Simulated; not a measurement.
# BaSrO2 at 2 levels of theory: results, times and hardware

The system is a periodic cell of composition BaSrO2. A run at the HSE06 level (64 atoms, 1×1×1 k mesh) took 6.2 min, on 7 threads of an Arm Neoverse V2. Every run below took under ten minutes.

Cell: 64 atoms, space group P1, edges of 10.587 Å, angles of 90°, 18.54 Å³ per atom. Single point with forces, populations and analysis of states, computed with an electronic-structure code. Settings: plane waves to 420 eV with PAW; a 1×1×1 k mesh; no spin polarisation. HSE06 took 6.2 min on 7 threads of an Arm Neoverse V2. Result: gap 3.45 eV, largest force 0.132 eV/Å.

Starting cell: 64 atoms, space group P1, edges of 10.613 Å, angles of 90°, 18.68 Å³ per atom. Relaxation of the atoms and part of the cell, run with an electronic-structure code. Further output: populations. Settings: plane waves to 420 eV with PAW; a 1×1×1 shifted k mesh; no spin polarisation. PBEsol took 39 s on 7 threads of an Arm Neoverse V2. Result: relaxed volume 18.54 Å³/atom, gap 4.24 eV.

The HSE06 run was launched with `dft run in.yaml --threads 7 --pin off --max-ram 26600MiB --runs-dir r --events-out ev --progress --plain`.

Each time is the wall time of a single run on a shared host, where other jobs can slow it. The program was a development build of December 2026, and later builds may differ in speed. Gaps are read on the k mesh, which can miss the band edges. Results belong to these settings; their convergence is not shown here.
